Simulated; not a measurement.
# C3H5ClOSi: results and run times by method

C3H5ClOSi (SMILES O[SiH]1CC=C1Cl) has 11 atoms, and is taken here as neutral and with spin multiplicity 1. A run at the CCSD(T)/def2-SVP level (117 basis functions) finished in 11 s, on 2 threads of an Intel Xeon at 2.7 GHz. Every run below took under a minute.

Neighbour distances include: C–Cl 1.73 Å, Si–O 1.68 Å, Si–C 1.88 to 1.92 Å, C–C 1.36 to 1.52 Å. Single points, run with an electronic-structure code. Each run used 2 threads of an Intel Xeon at 2.7 GHz.
- MP2 (def2-TZVPP, 278 functions; 14 frozen orbitals): 10 s; energy −940.95032 hartree, correlation energy −1.02869 hartree
- CCSD(T) (def2-SVP, 117 functions; 14 frozen orbitals): 11 s; energy −940.31717 hartree, correlation energy −0.88930 hartree

No ratio is drawn from the two times, since the runs differ in settings.

Another geometry was used too. Neighbour distances include: C–Cl 1.73 Å, Si–O 1.62 Å, Si–C 1.91 to 1.93 Å, C–C 1.33 to 1.51 Å. Single point, run with an electronic-structure code. Settings: def2-SVP (117 functions); no search from other starts. r²SCAN-D4 took 2.1 s on 2 threads of an Intel Xeon at 2.7 GHz. Result: energy −941.70407 hartree.

The CCSD(T)/def2-SVP run was launched with `dft run input.yaml --threads 2 --pin off --max-ram 4350MiB --events-out events.jsonl --progress --plain --runs-dir runs`.

Times are wall-clock times, each measured once on a shared host, where other jobs can slow it. The times of the program are those of a development build of December 2026. Unless noted, its times include a search for a lower state from other starts. The results hold for the settings shown, and need not be converged.
